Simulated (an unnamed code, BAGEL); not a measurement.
# The cost of calculations on CH4FNZn

CH4FNZn has 8 atoms, and is taken here with a charge of +1 and with spin multiplicity 2. A run at the PBE0/def2-SVPD level (129 basis functions) finished in 5.5 s in the unnamed code, on 2 threads of an Arm Neoverse V2. Every run below took under ten seconds.

Neighbour distances include: Zn–N 1.82 Å, Zn–C 1.95 Å, C–F 1.40 Å, N–H 1.01 Å. Single point, run with the unnamed code. Settings: def2-SVPD (129 functions); unrestricted. PBE0 took 5.5 s on 2 threads of an Arm Neoverse V2. Result: energy −1973.31891 hartree.

Another geometry was used too. Neighbour distances include: Zn–N 1.85 Å, Zn–C 2.02 Å, C–F 1.40 Å, N–H 1.01 Å. Single point, run with BAGEL 1.2.2. Settings: def2-SVP (93 functions); restricted open-shell; density fitting with qzvpp-jkfit. HF took 5.1 s on 1 thread of an Arm Neoverse V2. Result: energy −1971.11407 hartree.

The PBE0/def2-SVPD run was launched with `dft run in.yaml --threads 2 --pin off --events-out ev --progress --plain --max-ram 4352MiB`.

Each time is the wall time of a single run on a host shared with other jobs, which makes it rough. The unnamed code was a development build of December 2026, and later builds may differ in speed. Unless noted, its times include a search for a lower state from other starts. Results belong to these settings; their convergence is not shown here.
